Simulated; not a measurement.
# How long does HSE06 take for Y32N32H?

The system is a supercell of composition Y32N32H with a charge of +1 per cell. A run at the HSE06 level (65 atoms, 1×1×1 shifted k mesh) took 17 s, on one NVIDIA GB200 GPU and 8 threads of an Arm Neoverse V2. Every run below took under a minute.

Cell: 65 atoms, edges of 9.713 Å, angles of 90°, 14.10 Å³ per atom. Single points with forces, populations and analysis of states, run with an electronic-structure code. Settings: a 1×1×1 shifted k mesh; no spin polarisation; symmetry off. Hardware for each run: one NVIDIA GB200 GPU and 8 threads of an Arm Neoverse V2.
- r²SCAN (plane waves to 500 eV with PAW): 4.5 s; gap 1.86 eV, largest force 0.688 eV/Å
- HSE06 (plane waves to 420 eV with PAW): 17 s; gap 2.51 eV, largest force 0.794 eV/Å

No ratio is drawn from the two times, since the runs differ in settings. The forces show that the atoms are well away from equilibrium.

The HSE06 run was launched with `dft run in.yaml --threads 8 --pin off --max-ram 118750MiB --runs-dir r --events-out ev --progress --plain --backend cuda --devices 0, --max-vram 170GiB`.

Times are wall-clock times, each measured once on a shared host, where other jobs can slow it. Other jobs may have used the GPU too. The program was a development build of December 2026, and later builds may differ in speed. Gaps lie between the cell's highest filled and lowest empty level on the k mesh. The results hold for the settings shown, and need not be converged.
